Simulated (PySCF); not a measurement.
# C4H7F3O: results and run times by method

C4H7F3O (SMILES CCC(F)(F)OCF) has 15 atoms, and is taken here as neutral and with spin multiplicity 1. An NMR calculation at the PBE0/pcSseg-1 level (171 basis functions) finished in 22 s in PySCF, on 1 thread of an Intel Xeon Platinum 8488C (Sapphire Rapids). Every run below took under a minute.

Neighbour distances: C–F 1.36 to 1.37 Å, C–O 1.36 to 1.39 Å, C–C 1.52 Å, C–H 1.09 to 1.10 Å. NMR calculations with field gradients, computed with PySCF 2.14.0 (with in-house routines). Settings: pcSseg-1 (171 functions); density fitting.

| Method | Mean C shielding (ppm) | Mean H shielding (ppm) | HOMO–LUMO gap (eV) | Wall time | Hardware | Notes |
| --- | --- | --- | --- | --- | --- | --- |
| BP86 | 110.7 | 28.86 | 8.86 | 23 s | 1 thread, Intel Xeon 6975P-C (Granite Rapids) |  |
| PBE0 | 118.1 | 28.91 | 11.34 | 22 s | 1 thread, Intel Xeon Platinum 8488C (Sapphire Rapids) |  |
| X3LYP | 111.7 | 28.93 | 10.92 | 21 s | 1 thread, Intel Xeon Platinum 8488C (Sapphire Rapids) | continuum solvent, cyclohexane |

No ratio to BP86 is drawn for PBE0 or X3LYP, since the runs differ in hardware and settings.

Times are wall-clock times, each measured once on a shared host, where other jobs can slow it. The results hold for the settings shown, and need not be converged.
